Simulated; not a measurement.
# GeSiOF2 at 2 levels of theory: results, times and hardware

GeSiOF2 (SMILES O=[Si](F)[Ge][F]) has 5 atoms, and is taken here as neutral and with spin multiplicity 1. A run at the r²SCAN-D4/def2-SVP level (92 basis functions) needed 2.2 s, on 1 thread of an Arm Neoverse V2. Every run below took under ten seconds.

Neighbour distances: Ge–Si 2.46 Å, Ge–F 1.80 Å, Si–F 1.62 Å, Si–O 1.51 Å. Single points, run with an electronic-structure code. Each one ran with 1 thread of an Arm Neoverse V2.

| Method | Basis | Energy (hartree) | HOMO–LUMO gap (eV) | Wall time | Notes |
| --- | --- | --- | --- | --- | --- |
| r²SCAN-D4 | def2-SVP (92 functions) | −2640.75493 | 1.75 | 2.2 s | no search from other starts |
| HF | STO-3G (42 functions) | −2607.18620 | – | 0.28 s |  |

No ratio is drawn from the two times, since the runs differ in settings.

The r²SCAN-D4/def2-SVP run was launched with `dft run input.yaml --threads 1 --pin off --max-ram 2610MiB --events-out events.jsonl --progress --plain --runs-dir runs`.

Times are wall-clock times, each measured once on a shared host, where other jobs can slow it. The times of the program are those of a development build of December 2026. Unless noted, its times include a search for a lower state from other starts. The results hold for the settings shown, and need not be converged.
